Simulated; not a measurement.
# How long does CCSD(T) take for C4H5ClGeSe?

C4H5ClGeSe (SMILES Clc1c[se]c[c]1[GeH3]) has 12 atoms, and is taken here as neutral and with spin multiplicity 1. A run at the CCSD(T)/def2-SVP level (163 basis functions) took 38 s, on 2 threads of an Intel Xeon 6975P-C (Granite Rapids). Every run below took under a minute.

Neighbour distances include: C–Se 1.86 Å, Ge–C 1.95 Å, C–Cl 1.74 Å, C–C 1.37 to 1.44 Å. Single points, computed with an electronic-structure code. Hardware for each run: 2 threads of an Intel Xeon 6975P-C (Granite Rapids).
- MP2 (def2-TZVPP, 332 functions; 27 frozen orbitals): 19 s; energy −5090.48221 hartree, correlation energy −1.36288 hartree
- CCSD(T) (def2-SVP, 163 functions; 27 frozen orbitals): 38 s; energy −5089.43615 hartree, correlation energy −1.20795 hartree

No cost ratio is given, since the runs differ in settings.

Another geometry was used too. Neighbour distances include: C–Se 1.85 to 1.86 Å, Ge–C 1.94 Å, C–Cl 1.71 Å, C–C 1.35 to 1.42 Å. Single point, computed with an electronic-structure code. Settings: def2-SVP (163 functions); no search from other starts. r²SCAN-D4 took 2.5 s on 2 threads of an Intel Xeon 6975P-C (Granite Rapids). Result: energy −5093.22156 hartree, HOMO–LUMO gap 4.40 eV.

The CCSD(T)/def2-SVP run was launched with `dft run input.yaml --threads 2 --pin off --max-ram 5220MiB --events-out events.jsonl --progress --plain --runs-dir runs`.

Each time is the wall time of a single run on a host shared with other jobs, which makes it rough. The times of the program are those of a development build of December 2026. Unless noted, its times include a search for a lower state from other starts. Results belong to these settings; their convergence is not shown here.
